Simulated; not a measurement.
# Timings for MgSiNH4: PBE, CCSD(T) and more

MgSiNH4 has 7 atoms, and is taken here with a charge of −1 and with spin multiplicity 1. A run at the CCSD(T)/def2-TZVPPD level (188 basis functions) took 90 s, on 2 threads of an Arm Neoverse V2. Every run below took under five minutes.

Neighbour distances: Mg–Si 2.47 Å, Mg–N 2.29 Å, Si–H 1.59 Å, N–H 1.02 to 1.03 Å. Single points, computed with an electronic-structure code. Settings: def2-TZVPPD (188 functions). Hardware for each run: 2 threads of an Arm Neoverse V2.
- PBE-D4: 4.5 s; energy −546.38733 hartree
- r²SCAN-D4: 8.5 s; energy −546.62929 hartree
- B3LYP-D4: 6.0 s; energy −546.77127 hartree
- PBE0-D4: 5.5 s; energy −546.42531 hartree, HOMO–LUMO gap 1.22 eV
- ωB97M-V: 32 s; energy −546.64271 hartree
- CCSD(T) (7 frozen orbitals): 90 s; energy −545.90598 hartree, correlation energy −0.64740 hartree

At the same numerical settings on the same kind of machine, r²SCAN-D4 took about 1.9 times as long as PBE-D4, ωB97M-V about 7.2 times and CCSD(T) about 20 times. The highest filled level lies above zero in at least one run, where the extra charge is then held only by the finite basis. The T1 diagnostic reaches 0.061, so coupled cluster is less dependable here than usual.

The CCSD(T) run was launched with `dft run in.yaml --threads 2 --pin off --events-out ev --progress --plain --max-ram 4352MiB`.

Times are wall-clock times, each measured once on a host shared with other jobs, which makes it rough. The program was a development build of December 2026, and later builds may differ in speed. Unless noted, its times include a search for a lower state from other starts. The results hold for the settings shown, and need not be converged.
